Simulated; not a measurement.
# How long does CCSD(T) take for CH3AlTe?

CH3AlTe (SMILES [CH2]1[AlH][Te]1) has 6 atoms, and is taken here as neutral and with spin multiplicity 1. A run at the CCSD(T)/def2-TZVPP level (165 basis functions) took 42 s, on 2 threads of an Arm Neoverse V2.

Neighbour distances include: Al–Te 2.44 Å, C–Te 2.27 Å, Al–C 1.92 Å, Al–H 1.57 Å. Single points, computed with an electronic-structure code. Settings: def2-TZVPP (165 functions); core potential. Hardware for each run: 2 threads of an Arm Neoverse V2.
- PBE-D4: 1.8 s; energy −550.18723 hartree
- r²SCAN-D4: 3.4 s; energy −550.43561 hartree
- B3LYP-D4: 2.4 s; energy −550.50234 hartree
- PBE0-D4: 2.1 s; energy −550.23207 hartree, HOMO–LUMO gap 4.76 eV
- ωB97M-V: 9.0 s; energy −550.31069 hartree
- CCSD(T) (10 frozen orbitals): 42 s; energy −549.27447 hartree, correlation energy −0.72768 hartree

With matching settings and hardware, r²SCAN-D4 took about 1.9 times as long as PBE-D4, ωB97M-V about 5.1 times and CCSD(T) about 24 times.

The CCSD(T) run was launched with `dft run in.yaml --threads 2 --pin off --events-out ev --progress --plain --max-ram 4352MiB`.

Times are wall-clock times, each measured once on a host shared with other jobs, which makes it rough. The program was a development build of December 2026, and later builds may differ in speed. Unless noted, its times include a search for a lower state from other starts. Results belong to these settings; their convergence is not shown here.
